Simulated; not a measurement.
# Si16C16O at 3 levels of theory: results, times and hardware

The system is a supercell of composition Si16C16O with a charge of −1 per cell. A run at the HSE06 level (33 atoms, 1×1×1 shifted k mesh) finished in 64 s, on 8 threads of an AMD EPYC 7571, building on an earlier run.

Cell: 33 atoms, edges of 7.586 Å, angles of 109.5°, 10.18 Å³ per atom. Single points with forces, computed with an electronic-structure code. Settings: a 1×1×1 shifted k mesh; spin-polarised; total moment held. Hardware for each run: 8 threads of an AMD EPYC 7571.
- PBE (plane waves to 550 eV with PAW (an earlier set)): 12 s; gap 0.28 eV, largest force 0.022 eV/Å, net moment 1.00 μB
- r²SCAN (plane waves to 500 eV with PAW (an earlier set)): 17 s; gap 0.45 eV, largest force 0.240 eV/Å, net moment 1.00 μB
- HSE06 (plane waves to 420 eV with PAW (an earlier set); started from an earlier run; also populations, field gradients and analysis of states): 64 s; gap 1.14 eV, largest force 0.198 eV/Å, net moment 1.00 μB

No ratio to PBE is drawn for r²SCAN or HSE06, since the runs differ in settings. At one k point in this cell, the results of HSE06 may be off.

The HSE06 run was launched with `dft run input.yaml --threads 8 --pin off --max-ram 18841MiB --backend cpu --events-out ev --progress --plain --runs-dir out`.

Each time is the wall time of a single run on a host shared with other jobs, which makes it rough. The times of the program are those of a development build of December 2026. With spin, its times can include a search for a lower state. Gaps lie between the cell's highest filled and lowest empty level on the k mesh. The 1×1×1 mesh is coarse, and a denser one would cost more. The results hold for the settings shown, and need not be converged.
